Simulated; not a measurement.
# Timings for Ca33F64: PBEsol and HSE06

The system is a supercell of composition Ca33F64 with a charge of +1 per cell. A run at the HSE06 level (97 atoms, 1×1×1 shifted k mesh) needed 64 s, on one NVIDIA GB200 GPU and 8 threads of an Arm Neoverse V2.

Cell: 97 atoms, edges of 10.843 Å, angles of 90°, 13.14 Å³ per atom. Single point with forces, populations and analysis of states, run with an electronic-structure code. Settings: plane waves to 420 eV with PAW; a 1×1×1 shifted k mesh; spin-polarised; symmetry off. HSE06 took 64 s on one NVIDIA GB200 GPU and 8 threads of an Arm Neoverse V2. Result: gap 0.84 eV, largest force 0.211 eV/Å, net moment 1.00 μB.

Starting cell: 97 atoms, edges of 10.843 Å, angles of 90°, 13.14 Å³ per atom. Its atoms' positions may differ from those above. Relaxation of the atoms, computed with an electronic-structure code. Further output: populations. Settings: plane waves to 420 eV with PAW; a 1×1×1 shifted k mesh; spin-polarised; symmetry off. PBEsol took 7.8 s on one NVIDIA GB200 GPU and 8 threads of an Arm Neoverse V2. Result: gap 0.08 eV, net moment 1.00 μB.

The HSE06 run was launched with `dft run in.yaml --threads 8 --pin off --max-ram 118750MiB --runs-dir r --events-out ev --progress --plain --backend cuda --devices 0, --max-vram 170GiB`.

Each time is the wall time of a single run on a host shared with other jobs, which makes it rough. Other jobs may have used the GPU too. The times of the program are those of a development build of December 2026. With spin, its times can include a search for a lower state. Gaps lie between the cell's highest filled and lowest empty level on the k mesh. The results hold for the settings shown, and need not be converged.
